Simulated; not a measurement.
# How long does r²SCAN take for SnSi3H9F?

SnSi3H9F (SMILES F[SiH2][SiH2][SiH2][SnH3]) has 14 atoms, and is taken here as neutral and with spin multiplicity 1. A run at the r²SCAN-D4/def2-SVP level (139 basis functions) took 3.9 s, on 2 threads of an Arm Neoverse V1.

Neighbour distances include: Sn–Si 2.53 Å, Si–Si 2.31 to 2.32 Å, Si–F 1.62 Å, Sn–H 1.68 Å. Single points, computed with an electronic-structure code. Hardware for each run: 2 threads of an Arm Neoverse V1.

| Method | Basis | Energy (hartree) | HOMO–LUMO gap (eV) | Wall time | Notes |
| --- | --- | --- | --- | --- | --- |
| r²SCAN-D4 | def2-SVP (139 functions) | −1187.64699 | 5.61 | 3.9 s | no search from other starts; core potential |
| HF | STO-3G (68 functions) | −6923.45090 | – | 0.72 s |  |

No ratio is drawn from the two times, since the runs differ in settings.

The r²SCAN-D4/def2-SVP run was launched with `dft run input.yaml --threads 2 --pin off --max-ram 6090MiB --events-out events.jsonl --progress --plain --runs-dir runs`.

Each time is the wall time of a single run on a host shared with other jobs, which makes it rough. The program was a development build of December 2026, and later builds may differ in speed. Unless noted, its times include a search for a lower state from other starts. Results belong to these settings; their convergence is not shown here.
